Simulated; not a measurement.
# CH2BeO: results and run times by method

CH2BeO (SMILES [BeH-]1[CH]=[O+]1) has 5 atoms, and is taken here as neutral and with spin multiplicity 3, which need not be its ground state. A run at the PBE0/def2-TZVPD level (117 basis functions) needed 5.7 s, on 1 thread of an Intel Xeon at 2.5 GHz (Skylake/Cascade Lake).

Neighbour distances include: C–O 1.29 Å, Be–O 1.54 Å, Be–C 1.78 Å, C–H 1.08 Å. Single points, computed with an electronic-structure code. Settings: unrestricted. Hardware for each run: 1 thread of an Intel Xeon at 2.5 GHz (Skylake/Cascade Lake).

| Method | Basis | Energy (hartree) | Wall time | Notes |
| --- | --- | --- | --- | --- |
| r²SCAN-D4 | def2-SVP (47 functions) | −128.99378 | 2.4 s | no search from other starts |
| HF | STO-3G (17 functions) | −126.77226 | 0.25 s |  |

No cost ratio is given, since the runs differ in settings.

Another geometry was used too. Neighbour distances include: C–O 1.27 Å, Be–O 1.61 Å, Be–C 1.67 Å, C–H 1.10 Å. Single point, computed with an electronic-structure code. Settings: def2-TZVPD (117 functions); unrestricted. PBE0 took 5.7 s on 1 thread of an Intel Xeon at 2.5 GHz (Skylake/Cascade Lake). Result: energy −129.04319 hartree.

The PBE0/def2-TZVPD run was launched with `dft run input.yaml --threads 1 --pin off --max-ram 2610MiB --events-out events.jsonl --progress --plain --runs-dir runs`.

Times are wall-clock times, each measured once on a shared host, where other jobs can slow it. The times of the program are those of a development build of December 2026. Unless noted, its times include a search for a lower state from other starts. Results belong to these settings; their convergence is not shown here.
